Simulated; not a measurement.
# GaSiN2H5O: results and run times by method

GaSiN2H5O has 10 atoms, and is taken here as neutral and with spin multiplicity 1. A run at the CCSD(T)/def2-TZVPP level (253 basis functions) needed 3.6 min, on 4 threads of an Arm Neoverse V2.

Neighbour distances include: Ga–Si 2.51 Å, Ga–O 1.84 Å, Ga–N 1.80 to 1.84 Å, Si–O 1.66 Å. Single points, run with an electronic-structure code. Hardware for each run: 4 threads of an Arm Neoverse V2.

| Method | Basis | Energy (hartree) | Correlation energy (hartree) | HOMO–LUMO gap (eV) | Dipole (D) | Wall time | Notes |
| --- | --- | --- | --- | --- | --- | --- | --- |
| LDA | def2-TZVPP (253 functions) | −2396.66910 | – | 4.44 | – | 1.2 s |  |
| revPBE-D4 | def2-TZVPP (253 functions) | −2402.04960 | – | 4.50 | – | 2.2 s |  |
| B97M-V | def2-TZVPP (253 functions) | −2401.80819 | – | 4.90 | – | 9.5 s |  |
| r²SCAN-D4 | def2-TZVPP (253 functions) | −2402.16659 | – | 5.13 | 3.54 | 5.5 s | also forces |
| HSE06-D4 | def2-TZVPP (253 functions) | −2401.70210 | – | 5.93 | – | 3.8 s |  |
| PBE0-D4 | def2-TZVPP (253 functions) | −2401.71825 | – | 6.71 | – | 3.5 s |  |
| r²SCAN0-D4 | def2-TZVPP (253 functions) | −2402.10957 | – | 7.15 | – | 6.5 s |  |
| B2PLYP | def2-TZVPP (253 functions) | −2401.68279 | – | – | – | 6.0 s | 17 frozen orbitals |
| MP2 | def2-QZVPP (480 functions) | −2400.44005 | −1.30846 | – | – | 23 s | 17 frozen orbitals |
| RPA@PBE | def2-TZVPP (253 functions) | −2400.55718 | −1.56781 | – | – | 6.0 s | 17 frozen orbitals |
| CCSD(T) | def2-TZVPP (253 functions) | −2400.13057 | −1.05804 | – | – | 3.6 min | 17 frozen orbitals |

On like hardware and at like settings, B2PLYP/def2-TZVPP took about 4.8 times as long as LDA/def2-TZVPP, RPA@PBE/def2-TZVPP about 4.8 times and CCSD(T)/def2-TZVPP about 170 times. No ratio to LDA/def2-TZVPP is drawn for r²SCAN-D4/def2-TZVPP or MP2/def2-QZVPP, since the runs differ in settings.

The CCSD(T)/def2-TZVPP run was launched with `dft run in.yaml --threads 4 --pin off --events-out ev --progress --plain --max-ram 10444MiB`.

Each time is the wall time of a single run on a host shared with other jobs, which makes it rough. The program was a development build of December 2026, and later builds may differ in speed. Unless noted, its times include a search for a lower state from other starts. Results belong to these settings; their convergence is not shown here.
